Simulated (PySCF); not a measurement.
# B2P2H4F4 at 2 levels of theory: results, times and hardware

B2P2H4F4 has 12 atoms, and is taken here as neutral and with spin multiplicity 1. An NMR calculation at the B3LYP/pcSseg-1 level (170 basis functions) finished in 49 s in PySCF, on 1 thread of an Intel Xeon at 2.5 GHz.

Neighbour distances: B–P 2.07 Å, B–F 1.35 Å, P–H 1.42 Å. NMR calculations, run with PySCF 2.14.0 (with in-house routines). Settings: pcSseg-1 (170 functions); density fitting. Each one ran with 1 thread of an Intel Xeon at 2.5 GHz.
- B3LYP: 49 s; mean H shielding 27.13 ppm, HOMO–LUMO gap 6.27 eV
- PBE0 (also field gradients and fields on a grid): 72 s; mean H shielding 26.84 ppm, HOMO–LUMO gap 6.67 eV

No cost ratio is given, since the runs differ in settings.

Times are wall-clock times, each measured once on a shared host, where other jobs can slow it. Results belong to these settings; their convergence is not shown here.
